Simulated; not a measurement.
# CaAu2 at 3 levels of theory: results, times and hardware

The system is a crystal of composition CaAu2. A relaxation of cell and atoms at the r²SCAN level (6 atoms, 6×6×6 k mesh) needed 4.0 min, on 2 threads of an Arm Neoverse V2. Every run below took under five minutes.

Starting cell: 6 atoms, space group Imma, edges of 5.836 Å, angles of 133.6°, 105.3° and 92.7°, 21.88 Å³ per atom. Relaxations of cell and atoms, computed with an electronic-structure code. Settings: a 6×6×6 k mesh; no spin polarisation.

| Method | Basis | Relaxed volume (Å³/atom) | Gap (eV) | Wall time | Hardware |
| --- | --- | --- | --- | --- | --- |
| PBE | PAW, 420 eV | 22.98 | none | 3.6 min | 1 thread, Intel Xeon at 2.5 GHz (Skylake/Cascade Lake) |
| PBEsol | PAW, 420 eV | 21.70 | none | 77 s | 1 thread, Intel Xeon Platinum 8488C (Sapphire Rapids) |
| r²SCAN | PAW (an earlier set), 500 eV | 22.36 | none | 4.0 min | 2 threads, Arm Neoverse V2 |

No ratio to PBE is drawn for r²SCAN, since the runs differ in hardware and settings.

The r²SCAN run was launched with `dft run input.yaml --threads 2 --pin off --max-ram 5632MiB --backend cpu --events-out ev --progress --plain --runs-dir out`.

Each time is the wall time of a single run on a host shared with other jobs, which makes it rough. The times of the program are those of a development build of December 2026. Results belong to these settings; their convergence is not shown here.
